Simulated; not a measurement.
# C2H3LiMg at 2 levels of theory: results, times and hardware

C2H3LiMg has 7 atoms, and is taken here as neutral and with spin multiplicity 1. A run at the r²SCAN-D4/def2-SVP level (70 basis functions) finished in 3.9 s, on 1 thread of an AMD EPYC (Zen 3). Every run below took under ten seconds.

Neighbour distances include: Li–Mg 2.53 Å, C–C 1.20 Å, Li–C 2.25 to 2.27 Å, C–H 1.05 to 1.06 Å. Single points, run with an electronic-structure code. Each one ran with 1 thread of an AMD EPYC (Zen 3).

| Method | Basis | Energy (hartree) | Wall time | Notes |
| --- | --- | --- | --- | --- |
| r²SCAN-D4 | def2-SVP (70 functions) | −285.25026 | 3.9 s | no search from other starts |
| HF | STO-3G (27 functions) | −280.88528 | 0.49 s |  |

No cost ratio is given, since the runs differ in settings.

The r²SCAN-D4/def2-SVP run was launched with `dft run input.yaml --threads 1 --pin off --max-ram 2610MiB --events-out events.jsonl --progress --plain --runs-dir runs`.

Each time is the wall time of a single run on a shared host, where other jobs can slow it. The times of the program are those of a development build of December 2026. Unless noted, its times include a search for a lower state from other starts. The results hold for the settings shown, and need not be converged.
